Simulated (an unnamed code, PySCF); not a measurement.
# How long does CCSD(T) take for C4H9O2P?

C4H9O2P (SMILES C=CCP(C)(=O)O) has 16 atoms, and is taken here as neutral and with spin multiplicity 1. A run at the CCSD(T)/def2-SVP level (147 basis functions) finished in 34 s in the unnamed code, on 4 threads of an Arm Neoverse V1.

Neighbour distances include: P–O 1.49 to 1.65 Å, C–P 1.82 to 1.84 Å, C–C 1.34 to 1.50 Å, O–H 0.97 Å. Single points, run with the unnamed code. Each one ran with 4 threads of an Arm Neoverse V1.
- MP2 (def2-TZVPP, 354 functions; 11 frozen orbitals): 9.9 s; energy −648.68324 hartree, correlation energy −1.30601 hartree
- CCSD(T) (def2-SVP, 147 functions; 11 frozen orbitals): 34 s; energy −648.00560 hartree, correlation energy −1.13945 hartree

No ratio is drawn from the two times, since the runs differ in settings.

Another geometry was used too. Neighbour distances include: P–O 1.47 to 1.62 Å, C–P 1.83 to 1.84 Å, C–C 1.32 to 1.49 Å, O–H 0.96 Å. NMR calculation with field gradients, computed with PySCF 2.14.0 (with in-house routines). Settings: pcSseg-1 (171 functions); density fitting; PBE0. Result: mean C shielding 104.8 ppm, mean H shielding 28.52 ppm, HOMO–LUMO gap 7.38 eV.

Neighbour distances include: P–O 1.47 to 1.62 Å, C–P 1.83 to 1.84 Å, C–C 1.32 to 1.49 Å, O–H 0.96 Å. Single point, run with the unnamed code. Settings: def2-SVP (147 functions); no search from other starts. r²SCAN-D4 took 2.0 s on 4 threads of an Arm Neoverse V1. Result: energy −649.14034 hartree.

The CCSD(T)/def2-SVP run was launched with `dft run input.yaml --threads 4 --pin off --max-ram 7830MiB --events-out events.jsonl --progress --plain --runs-dir runs`.

Each time is the wall time of a single run on a shared host, where other jobs can slow it. The unnamed code was a development build of December 2026, and later builds may differ in speed. Unless noted, its times include a search for a lower state from other starts. The results hold for the settings shown, and need not be converged.
